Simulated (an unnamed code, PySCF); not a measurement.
# C2H10InNSi at 10 levels of theory: results, times and hardware

C2H10InNSi has 15 atoms, and is taken here as neutral and with spin multiplicity 1. A run at the CCSD(T)/def2-SVP level (136 basis functions) needed 5.6 min in PySCF, on 2 threads of an Arm Neoverse V2.

Neighbour distances include: In–N 2.05 Å, In–C 2.14 to 2.15 Å, Si–N 1.71 Å, Si–H 1.49 Å. Single points, run with PySCF 2.14.0. Settings: density fitting; core potential. Hardware for each run: 2 threads of an Arm Neoverse V2.

| Method | Basis | Energy (hartree) | Correlation energy (hartree) | HOMO–LUMO gap (eV) | Dipole (D) | Wall time | Notes |
| --- | --- | --- | --- | --- | --- | --- | --- |
| PBE-D4 | def2-TZVPP (325 functions) | −616.36459 | – | 4.22 | 2.21 | 64 s |  |
| SVWN5 | def2-TZVPP (325 functions) | −613.98318 | – | 4.13 | 2.15 | 48 s |  |
| r²SCAN-D4 | def2-TZVPP (325 functions) | −616.66077 | – | 4.75 | 2.28 | 2.7 min |  |
| B3LYP-D4 | def2-TZVPP (325 functions) | −616.81640 | – | 5.71 | 2.23 | 62 s |  |
| PBE0-D4 | def2-TZVPP (325 functions) | −616.41450 | – | 6.20 | 2.28 | 57 s |  |
| ωB97M-V | def2-TZVPP (325 functions) | −616.54144 | – | 9.81 | 2.30 | 3.8 min |  |
| B2PLYP | def2-TZVPP (325 functions) | −616.23860 | – | – | – | 60 s | 12 frozen orbitals |
| MP2 | def2-TZVPP (325 functions) | −615.23852 | −1.00060 | – | – | 17 s | 12 frozen orbitals |
| CCSD(T) | def2-SVP (136 functions) | −614.71603 | −0.74951 | – | – | 5.6 min | 12 frozen orbitals |

With matching settings and hardware, ωB97M-V/def2-TZVPP took about 3.6 times as long as PBE-D4/def2-TZVPP, B2PLYP/def2-TZVPP about as long and MP2/def2-TZVPP about 0.27 times. A ratio under one can come from fewer iterations or a quieter host. No ratio to PBE-D4/def2-TZVPP is drawn for CCSD(T)/def2-SVP, since the runs differ in settings.

Another geometry was used too. Neighbour distances include: In–N 2.06 Å, In–C 2.15 to 2.16 Å, Si–N 1.73 Å, Si–H 1.50 Å. Single points, computed with the unnamed code. Settings: def2-TZVPP; core potential. Hardware for each run: 8 threads of an Intel Xeon Platinum 8488C (Sapphire Rapids).

| Method | Energy (hartree) | Dipole (D) | Notes |
| --- | --- | --- | --- |
| PBE-D4 | −616.36495 | 2.19 | also forces |
| r²SCAN-D4 | −616.66001 | 2.26 | also forces |
| ωB97M-V | −616.54030 | 2.27 | also forces |
| PBE-QIDH | −616.10149 | – |  |
| MP2 | −615.23759 | – |  |
| CCSD(T) | −615.32184 | – |  |

The CCSD(T)/def2-SVP run was launched with `python input.py`.

Times are wall-clock times, each measured once on a host shared with other jobs, which makes it rough. The unnamed code was a development build of December 2026. The results hold for the settings shown, and need not be converged.
